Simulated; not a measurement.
# HfCl4 at 4 levels of theory: results, times and hardware

The system is HfCl4 in a periodic box. A run at the HSE06-D3(BJ) level (5 atoms, 1×1×1 k mesh) took 9.1 s, on one NVIDIA H100 GPU and 2 threads of an AMD EPYC 7R13 (Zen 3).

Cell: 5 atoms, edges of 14.036, 14.536 and 15.036 Å, angles of 90°. Single points, computed with an electronic-structure code. Settings: a 1×1×1 k mesh; no spin polarisation. Each one ran with one NVIDIA H100 GPU and 2 threads of an AMD EPYC 7R13 (Zen 3).
- PBE (plane waves to 420 eV with PAW; also forces): 4.1 s; gap 5.32 eV, largest force 0.037 eV/Å
- RPBE (plane waves to 420 eV with PAW; also forces): 4.5 s; gap 5.37 eV, largest force 0.285 eV/Å
- r²SCAN (plane waves to 500 eV with PAW; also forces): 7.5 s; gap 5.83 eV, largest force 0.175 eV/Å
- HSE06-D3(BJ) (plane waves to 420 eV with PAW): 9.1 s; gap 6.75 eV

No ratio to PBE is drawn for r²SCAN or HSE06-D3(BJ), since the runs differ in settings. From PBE to HSE06-D3(BJ) the gap goes from 5.32 to 6.75 eV.

Each time is the wall time of a single run on a host shared with other jobs, which makes it rough. Other jobs may have used the GPU too. The program was a development build of December 2026, and later builds may differ in speed. Gaps lie between the cell's highest filled and lowest empty level on the k mesh. Results belong to these settings; their convergence is not shown here.
